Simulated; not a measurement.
# CH8GeO2Si at 3 levels of theory: results, times and hardware

CH8GeO2Si (SMILES CO[SiH](O)[GeH3]) has 13 atoms, and is taken here as neutral and with spin multiplicity 1. A run at the CCSD(T)/def2-SVP level (132 basis functions) finished in 51 s, on 2 threads of an Intel Xeon at 2.5 GHz (Skylake/Cascade Lake). Every run below took under a minute.

Neighbour distances include: Ge–Si 2.37 Å, Si–O 1.66 to 1.67 Å, C–O 1.41 Å, Ge–H 1.54 Å. Single points, run with an electronic-structure code. Hardware for each run: 2 threads of an Intel Xeon at 2.5 GHz (Skylake/Cascade Lake).
- MP2 (def2-TZVPP, 295 functions; 17 frozen orbitals): 33 s; energy −2557.77029 hartree, correlation energy −1.03960 hartree
- CCSD(T) (def2-SVP, 132 functions; 17 frozen orbitals): 51 s; energy −2557.03460 hartree, correlation energy −0.91589 hartree

No cost ratio is given, since the runs differ in settings.

Another geometry was used too. Neighbour distances include: Ge–Si 2.31 Å, Si–O 1.62 to 1.63 Å, C–O 1.40 Å, Ge–H 1.49 to 1.50 Å. Single point, computed with an electronic-structure code. Settings: def2-SVP (132 functions); no search from other starts. r²SCAN-D4 took 8.8 s on 2 threads of an Intel Xeon at 2.5 GHz (Skylake/Cascade Lake). Result: energy −2559.28941 hartree, HOMO–LUMO gap 6.63 eV.

The CCSD(T)/def2-SVP run was launched with `dft run input.yaml --threads 2 --pin off --max-ram 5220MiB --events-out events.jsonl --progress --plain --runs-dir runs`.

Times are wall-clock times, each measured once on a shared host, where other jobs can slow it. The times of the program are those of a development build of December 2026. Unless noted, its times include a search for a lower state from other starts. Results belong to these settings; their convergence is not shown here.
